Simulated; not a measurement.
What PBE and PBE0 cost for AlPH3Cl3

AlPH3Cl3 has 8 atoms, and is taken here as neutral and with spin multiplicity 3, which need not be its ground state. A run at the PBE0-D4/def2-TZVP level (203 basis functions) took 29 s, on 2 threads of an AMD EPYC 7R13 (Zen 3).

Neighbour distances: Al–Cl 2.12 to 2.13 Å, Al–P 2.49 Å, P–H 1.43 Å. Single points, computed with an electronic-structure code. Settings: def2-TZVP (203 functions); unrestricted; no search from other starts. Each run used 2 threads of an AMD EPYC 7R13 (Zen 3).

Method     Energy (hartree)  Wall time  Notes
PBE-D4     −1965.40078       15 s       started from an earlier run
r²SCAN-D4  −1966.11568       28 s       started from an earlier run
PBE0-D4    −1965.55562       29 s

No ratio to PBE-D4 is drawn for r²SCAN-D4 or PBE0-D4, because of different settings or a start from an earlier run.

The PBE0-D4 run was launched with:
    dft run in.yaml --threads 2 --pin off --events-out ev --progress --plain --max-ram 22528MiB --backend cpu

Each time is the wall time of a single run on a host shared with other jobs, which makes it rough. The program was a development build of December 2026, and later builds may differ in speed. Results belong to these settings; their convergence is not shown here.
